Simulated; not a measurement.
# TaPt5 at 8 levels of theory: results, times and hardware

TaPt5 has 6 atoms, and is taken here with a charge of −1 and with spin multiplicity 1. A run at the RPA@PBE/def2-TZVPD level (258 basis functions) took 83 s, on 4 threads of an Arm Neoverse V1, building on an earlier run. Every run below took under five minutes.

Neighbour distances: Pt–Pt 2.51 to 2.91 Å, Ta–Pt 2.26 to 3.32 Å. Single points, computed with an electronic-structure code. Settings: def2-TZVPD (258 functions); no search from other starts; core potential; started from an earlier run. Each one ran with 4 threads of an Arm Neoverse V1.

| Method | Energy (hartree) | Correlation energy (hartree) | HOMO–LUMO gap (eV) | Wall time | Notes |
| --- | --- | --- | --- | --- | --- |
| PBE-D4 | −654.25561 | – | 0.30 | 11 s | also forces |
| revPBE-D4 | −654.48695 | – | 0.32 | 8.5 s |  |
| r²SCAN-D4 | −654.22770 | – | 0.50 | 18 s |  |
| HSE06-D4 | −653.84320 | – | 1.05 | 14 s |  |
| PBE0-D4 | −653.84028 | – | 1.75 | 21 s |  |
| ωB97M-V | −653.26108 | – | 5.13 | 72 s |  |
| MP2 | −651.33594 | −2.96520 | – | 80 s | no frozen orbitals |
| RPA@PBE | −651.78089 | −3.62350 | – | 83 s | no frozen orbitals |

No ratio to PBE-D4 is drawn for the higher levels, since the runs differ in settings.

The RPA@PBE run was launched with `dft run in.yaml --threads 4 --pin off --events-out ev --progress --plain --max-ram 4787MiB`.

Each time is the wall time of a single run on a host shared with other jobs, which makes it rough. The times of the program are those of a development build of December 2026. Results belong to these settings; their convergence is not shown here.
